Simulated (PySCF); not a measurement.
# How long does PBE0 take for GeBr4F?

GeBr4F (SMILES [F][Ge-]([Br])([Br])([Br])[Br]) has 6 atoms, and is taken here with a charge of −1 and with spin multiplicity 1. An NMR calculation at the PBE0/pcSseg-1 level (222 basis functions) needed 96 s in PySCF, on 1 thread of an Arm Neoverse N1. Every run below took under five minutes.

Neighbour distances: Ge–Br 2.37 to 2.47 Å, Ge–F 1.81 Å. NMR calculation, computed with PySCF 2.14.0 (with in-house routines). Settings: pcSseg-1 (222 functions); density fitting. PBE0 took 96 s on 1 thread of an Arm Neoverse N1. Result: HOMO–LUMO gap 4.91 eV.

The geometry is the same as above. Single point, computed with PySCF 2.14.0 (with in-house routines). Settings: ma-def2-TZVP (295 functions); density fitting. ωB97X-D3(BJ) took 83 s on 1 thread of an Arm Neoverse N1. Result: energy −12473.44709 hartree, HOMO–LUMO gap 9.02 eV.

Times are wall-clock times, each measured once on a shared host, where other jobs can slow it. Results belong to these settings; their convergence is not shown here.
